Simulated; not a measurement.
# How long does PBE0 take for AlSiH2TeF?

AlSiH2TeF (SMILES [F][Al]1[SiH2][Te]1) has 6 atoms, and is taken here as neutral and with spin multiplicity 3, which need not be its ground state. A run at the PBE0/def2-TZVPD level (203 basis functions) needed 3.4 min, on 1 thread of an Intel Xeon at 2.5 GHz (Skylake/Cascade Lake).

Neighbour distances include: Si–Te 2.52 Å, Al–Te 2.61 Å, Al–Si 2.65 Å, Al–F 1.68 Å. Single points, computed with an electronic-structure code. Settings: unrestricted. Each one ran with 1 thread of an Intel Xeon at 2.5 GHz (Skylake/Cascade Lake).
- r²SCAN-D4 (def2-SVP, 86 functions; no search from other starts; core potential): 8.4 s; energy −900.78426 hartree
- HF (STO-3G, 52 functions): 3.9 s; energy −7170.94009 hartree

No ratio is drawn from the two times, since the runs differ in settings.

Another geometry was used too. Neighbour distances include: Si–Te 2.62 Å, Al–Te 2.47 Å, Al–Si 2.34 Å, Al–F 1.66 Å. Single point, run with an electronic-structure code. Settings: def2-TZVPD (203 functions); unrestricted; core potential. PBE0 took 3.4 min on 1 thread of an Intel Xeon at 2.5 GHz (Skylake/Cascade Lake). Result: energy −900.72944 hartree.

The PBE0/def2-TZVPD run was launched with `dft run input.yaml --threads 1 --pin off --max-ram 2610MiB --events-out events.jsonl --progress --plain --runs-dir runs`.

Times are wall-clock times, each measured once on a shared host, where other jobs can slow it. The program was a development build of December 2026, and later builds may differ in speed. Unless noted, its times include a search for a lower state from other starts. The results hold for the settings shown, and need not be converged.
